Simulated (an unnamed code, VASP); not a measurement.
# The cost of calculations on LuAuSi

The system is a crystal of composition LuAuSi. A run at the HSE06 level (6 atoms, 3×3×2 k mesh) finished in 30 min in VASP, with 4 MPI ranks on an Intel Xeon Platinum 8375C (Ice Lake).

Cell: 6 atoms, space group P-6m2, edges of 4.286, 4.286 and 7.183 Å, angles of 90°, 90° and 60°, 19.05 Å³ per atom. Single point with forces, stress and fields on a grid, computed with VASP 6.6.1. Settings: plane waves to 520 eV with PAW (Au, Lu, Si); a 3×3×2 k mesh; no spin polarisation. HSE06 took 30 min with 4 MPI ranks on an Intel Xeon Platinum 8375C (Ice Lake). Result: no gap, pressure −0.3 GPa, largest force 0.233 eV/Å.

The time of HSE06 includes a first step with PBE, which took 39 s.

The cell is the same as above. Single point with forces, stress and fields on a grid, computed with the unnamed code. Settings: plane waves to 420 eV with PAW; a 5×5×3 k mesh; no spin polarisation; PBE. Result: no gap, pressure 1.9 GPa, largest force 0.242 eV/Å.

Each step of the HSE06 run was launched with `mpirun -np 4 vasp_std > vasp.out`.

Times are wall-clock times, each measured once on a shared host, where other jobs can slow it. The unnamed code was a development build of December 2026. The 3×3×2 mesh is coarse, and a denser one would cost more. Results belong to these settings; their convergence is not shown here.
